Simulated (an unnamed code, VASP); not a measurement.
# How long does r²SCAN take for CaGa2As2?

The system is a crystal of composition CaGa2As2. A relaxation of cell and atoms at the r²SCAN+rVV10 level (5 atoms, 8×8×8 k mesh) finished in 71 s in the unnamed code, on 2 threads of an Arm Neoverse V2.

Starting cell: 5 atoms, space group I4/mmm, edges of 7.438 Å, angles of 149.5°, 149.5° and 43.7°, 21.16 Å³ per atom. Relaxation of cell and atoms, computed with the unnamed code. Settings: plane waves to 500 eV with PAW; an 8×8×8 k mesh; no spin polarisation. r²SCAN+rVV10 took 71 s on 2 threads of an Arm Neoverse V2. Result: relaxed volume 21.39 Å³/atom, no gap.

The cell is the same as at the start above. Single point with forces, stress and fields on a grid, computed with VASP 6.6.1. Settings: plane waves to 500 eV with PAW (As, Ca_sv, Ga_d); an 8×8×8 k mesh; no spin polarisation; PBEsol with 1 MPI rank on an Intel Xeon. Result: no gap, pressure 0.2 GPa, largest force 0.036 eV/Å.

The r²SCAN+rVV10 run was launched with `dft run input.yaml --threads 2 --pin off --max-ram 2211MiB --backend cpu --events-out ev --progress --plain --runs-dir out`.

Each time is the wall time of a single run on a shared host, where other jobs can slow it. The unnamed code was a development build of December 2026, and later builds may differ in speed. The results hold for the settings shown, and need not be converged.
